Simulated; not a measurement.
# Cd5O2: results and run times by method

The system is a crystal of composition Cd5O2. A run at the r²SCAN level (7 atoms, 12×12×12 k mesh) took 85 s, on 1 thread of an Intel Xeon 6975P-C (Granite Rapids). Every run below took under five minutes.

Cell: 7 atoms, space group R-3m, edges of 12.950 Å, angles of 14.9°, 17.77 Å³ per atom. Single points with forces and stress, run with an electronic-structure code. Settings: a 12×12×12 k mesh; no spin polarisation. Each run used 1 thread of an Intel Xeon 6975P-C (Granite Rapids).

| Method | Basis | Gap (eV) | Pressure (GPa) | Largest force (eV/Å) | Wall time | Notes |
| --- | --- | --- | --- | --- | --- | --- |
| PBE | PAW, 420 eV | none | 0.0 | 0.009 | 2.2 min | also bands on a path, DOS, Bader charges and populations |
| r²SCAN | PAW, 500 eV | none | −3.3 | 0.140 | 85 s |  |

No cost ratio is given, since the runs differ in settings.

The r²SCAN run was launched with `dft run input.yaml --threads 1 --pin off --max-ram 2560MiB --backend cpu --events-out ev --progress --plain --runs-dir out`.

Each time is the wall time of a single run on a host shared with other jobs, which makes it rough. The program was a development build of December 2026, and later builds may differ in speed. The results hold for the settings shown, and need not be converged.
